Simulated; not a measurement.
The cost of calculations on C2H2AlNO

C2H2AlNO (SMILES O=C[C]1=[N][AlH]1) has 7 atoms, and is taken here as neutral and with spin multiplicity 1. A run at the CCSD(T)/def2-TZVPP level (194 basis functions) finished in 68 s, on 2 threads of an Arm Neoverse V2. Every run below took under five minutes.

Neighbour distances include: Al–N 1.84 Å, Al–C 1.83 Å, C–O 1.20 Å, C–N 1.30 Å. Single points, computed with an electronic-structure code. Each run used 2 threads of an Arm Neoverse V2.

Method     Basis                       Energy (hartree)  Correlation energy (hartree)  HOMO–LUMO gap (eV)  Dipole (D)  Wall time  Notes
LDA        def2-TZVPP (194 functions)  −447.09194        –                             1.44                –           1.6 s
revPBE-D4  def2-TZVPP (194 functions)  −449.73228        –                             1.58                –           2.4 s
B97M-V     def2-TZVPP (194 functions)  −449.73894        –                             2.16                –           11 s
r²SCAN-D4  def2-TZVPP (194 functions)  −449.68488        –                             1.90                3.22        5.5 s      also forces
HSE06-D4   def2-TZVPP (194 functions)  −449.45821        –                             3.09                –           2.9 s
PBE0-D4    def2-TZVPP (194 functions)  −449.47429        –                             3.88                –           2.8 s
ωB97X-V    def2-TZVPP (194 functions)  −449.71429        –                             8.47                –           8.0 s
PBE-QIDH   def2-TZVPP (194 functions)  −449.34371        –                             –                   –           6.0 s      9 frozen orbitals
MP2        def2-QZVPP (358 functions)  −449.00092        −0.84748                      –                   –           20 s       9 frozen orbitals
RPA@PBE    def2-TZVPP (194 functions)  −449.32931        −1.25239                      –                   –           7.0 s      9 frozen orbitals
CCSD(T)    def2-TZVPP (194 functions)  −448.98375        −0.84658                      –                   –           68 s       9 frozen orbitals

At the same numerical settings on the same kind of machine, PBE-QIDH/def2-TZVPP took about 3.9 times as long as LDA/def2-TZVPP, RPA@PBE/def2-TZVPP about 4.5 times and CCSD(T)/def2-TZVPP about 44 times. No ratio to LDA/def2-TZVPP is drawn for r²SCAN-D4/def2-TZVPP or MP2/def2-QZVPP, since the runs differ in settings.

The CCSD(T)/def2-TZVPP run was launched with:
    dft run in.yaml --threads 2 --pin off --events-out ev --progress --plain --max-ram 4352MiB

Each time is the wall time of a single run on a shared host, where other jobs can slow it. The times of the program are those of a development build of December 2026. Unless noted, its times include a search for a lower state from other starts. The results hold for the settings shown, and need not be converged.
